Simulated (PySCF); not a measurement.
# Timings for OsS3F2: HF, PBE0 and more

OsS3F2 has 6 atoms, and is taken here as neutral and with spin multiplicity 1. A run at the PBE0 level (114 basis functions) finished in 6.0 s in PySCF, on 2 threads of an Arm Neoverse V1, building on an earlier run. Every run below took under ten seconds.

Neighbour distances: Os–S 2.13 Å, Os–F 1.93 Å. Single points with forces, computed with PySCF 2.14.0. Settings: Os def2-SVP with ECP60, S def2-SVP, F def2-SVP (114 functions); density fitting; started from an earlier run. Each one ran with 2 threads of an Arm Neoverse V1.
- HF: 3.8 s; energy −1480.63052 hartree, HOMO–LUMO gap 7.07 eV, dipole 0.01 D
- PBE0: 6.0 s; energy −1483.83064 hartree, HOMO–LUMO gap 2.88 eV, dipole 0.01 D
- TPSSh: 9.0 s; energy −1484.50181 hartree, HOMO–LUMO gap 1.99 eV, dipole 0.01 D
- ωB97X: 9.1 s; energy −1484.34945 hartree, HOMO–LUMO gap 6.74 eV, dipole 0.01 D

No ratio to HF is drawn for PBE0, TPSSh or ωB97X, because of a start from an earlier run.

The PBE0 run was launched with `OMP_NUM_THREADS=2 python run.py`.

Each time is the wall time of a single run on a shared host, where other jobs can slow it. Results belong to these settings; their convergence is not shown here.
